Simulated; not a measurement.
# Timings for InGaSbAs: PBEsol and HSE06

The system is a periodic cell of composition InGaSbAs. A run at the HSE06 level (64 atoms, 1×1×1 k mesh) finished in 47 s, on one NVIDIA GB200 GPU and 8 threads of an Arm Neoverse V2. Every run below took under a minute.

Cell: 64 atoms, space group P1, edges of 12.183 Å, angles of 90°, 28.26 Å³ per atom. Single point with forces, populations and analysis of states, computed with an electronic-structure code. Settings: plane waves to 420 eV with PAW; a 1×1×1 k mesh; no spin polarisation. HSE06 took 47 s on one NVIDIA GB200 GPU and 8 threads of an Arm Neoverse V2. Result: gap 0.39 eV, largest force 0.110 eV/Å.

Starting cell: 64 atoms, space group P1, edges of 12.201 Å, angles of 90°, 28.38 Å³ per atom. Relaxation of the atoms and part of the cell, computed with an electronic-structure code. Further output: populations. Settings: plane waves to 420 eV with PAW; a 1×1×1 shifted k mesh; no spin polarisation; symmetry off. PBEsol took 7.0 s on one NVIDIA GB200 GPU and 8 threads of an Arm Neoverse V2. Result: relaxed volume 28.26 Å³/atom, gap 0.70 eV.

The HSE06 run was launched with `dft run in.yaml --threads 8 --pin off --max-ram 118750MiB --runs-dir r --events-out ev --progress --plain --backend cuda --devices 0, --max-vram 170GiB`.

Each time is the wall time of a single run on a shared host, where other jobs can slow it. Other jobs may have used the GPU too. The times of the program are those of a development build of December 2026. Gaps are read on the k mesh, which can miss the band edges. Results belong to these settings; their convergence is not shown here.
